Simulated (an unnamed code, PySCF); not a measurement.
# The cost of calculations on Si2H5O3F

Si2H5O3F (SMILES O[SiH](O)O[SiH2]F) has 11 atoms, and is taken here as neutral and with spin multiplicity 1. A run at the CCSD(T)/def2-TZVPP level (278 basis functions) took 4.1 min in the unnamed code, on 4 threads of an AMD EPYC 7B13 (Zen 3).

Neighbour distances: Si–F 1.60 Å, Si–O 1.62 to 1.63 Å, Si–H 1.47 to 1.48 Å, O–H 0.96 Å. Single points, computed with the unnamed code. Each one ran with 4 threads of an AMD EPYC 7B13 (Zen 3).

| Method | Basis | Energy (hartree) | Correlation energy (hartree) | HOMO–LUMO gap (eV) | Dipole (D) | Wall time | Notes |
| --- | --- | --- | --- | --- | --- | --- | --- |
| PBE-D4 | def2-TZVPP (278 functions) | −907.31657 | – | 7.32 | 1.02 | 2.6 s | also forces |
| r²SCAN-D4 | def2-TZVPP (278 functions) | −907.75761 | – | 8.23 | 1.04 | 4.4 s | also forces |
| PBE0-D4 | def2-TZVPP (278 functions) | −907.37726 | – | 9.69 | – | 3.3 s |  |
| ωB97M-V | def2-TZVPP (278 functions) | −907.82904 | – | 13.48 | 1.02 | 10 s | also forces |
| ωB97X-V | def2-TZVPP (278 functions) | −907.75323 | – | 14.09 | – | 7.0 s |  |
| B2PLYP | def2-TZVPP (278 functions) | −907.52825 | – | – | – | 6.0 s | 14 frozen orbitals |
| MP2 | def2-QZVPP (518 functions) | −906.61431 | −1.29954 | – | – | 22 s | 14 frozen orbitals |
| CCSD(T) | def2-TZVPP (278 functions) | −906.54206 | −1.26325 | – | – | 4.1 min | 14 frozen orbitals |

With matching settings and hardware, r²SCAN-D4/def2-TZVPP took about 1.7 times as long as PBE-D4/def2-TZVPP, and ωB97M-V/def2-TZVPP about 3.8 times. No ratio to PBE-D4/def2-TZVPP is drawn for the other higher levels, since the runs differ in settings.

Another geometry was used too. Neighbour distances: Si–F 1.59 Å, Si–O 1.62 to 1.64 Å, Si–H 1.47 to 1.48 Å, O–H 0.96 Å. Single points, run with PySCF 2.14.0. Each one ran with 1 thread of an Intel Xeon at 2.7 GHz.

| Method | Basis | Energy (hartree) | Correlation energy (hartree) | HOMO–LUMO gap (eV) | Dipole (D) | Notes |
| --- | --- | --- | --- | --- | --- | --- |
| HF | def2-SVP (117 functions) | −904.62344 | – | 17.00 | 3.01 | also forces |
| PBE0 | def2-SVP (117 functions) | −906.72558 | – | 10.02 | 2.81 | also forces |
| CCSD(T) | 6-31G* (102 functions) | −905.92675 | −0.90262 | – | – | 14 frozen orbitals |

The CCSD(T)/def2-TZVPP run was launched with `dft run in.yaml --threads 4 --pin off --events-out ev --progress --plain --max-ram 10444MiB`.

Each time is the wall time of a single run on a shared host, where other jobs can slow it. The times of the unnamed code are those of a development build of December 2026. Unless noted, its times include a search for a lower state from other starts. The results hold for the settings shown, and need not be converged.
